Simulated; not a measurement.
# What PBE and PBE0 cost for C36H14S12

C36H14S12 (SMILES c1cc2sc(-c3cc4sc(-c5cc6sc(-c7cc8sc(-c9cc%10sc(-c%11cc%12sccc%12s%11)cc%10s9)cc8s7)cc6s5)cc4s3)cc2s1) has 62 atoms, and is taken here as neutral and with spin multiplicity 1. A run at the PBE0-D4/def2-SVP level (790 basis functions) finished in 15 s, on one NVIDIA H100 GPU and 5 threads of an AMD EPYC 7R13 (Zen 3), building on an earlier run.

Neighbour distances: C–S 1.74 to 1.77 Å, C–C 1.38 to 1.44 Å, C–H 1.10 Å. Single points, computed with an electronic-structure code. Settings: def2-SVP (790 functions); no search from other starts; density fitting; started from an earlier run. Each one ran with one NVIDIA H100 GPU and 5 threads of an AMD EPYC 7R13 (Zen 3).

| Method | Energy (hartree) | HOMO–LUMO gap (eV) | Dipole (D) | Wall time | Notes |
| --- | --- | --- | --- | --- | --- |
| PBE-D4 | −6152.52569 | 1.36 | 0.05 | 16 s | also forces |
| r²SCAN-D4 | −6155.06103 | 1.45 | 0.05 | 18 s | also forces |
| PBE0-D4 | −6152.94750 | 2.50 | – | 15 s |  |

No ratio to PBE-D4 is drawn for r²SCAN-D4 or PBE0-D4, because of different settings or a start from an earlier run.

The PBE0-D4 run was launched with `dft run in.yaml --threads 5 --pin off --events-out ev --progress --plain --max-ram 66560MiB --backend cuda --devices 0, --max-vram 37GiB`.

Times are wall-clock times, each measured once on a host shared with other jobs, which makes it rough. Other jobs may have used the GPU too. The program was a development build of December 2026, and later builds may differ in speed. The results hold for the settings shown, and need not be converged.
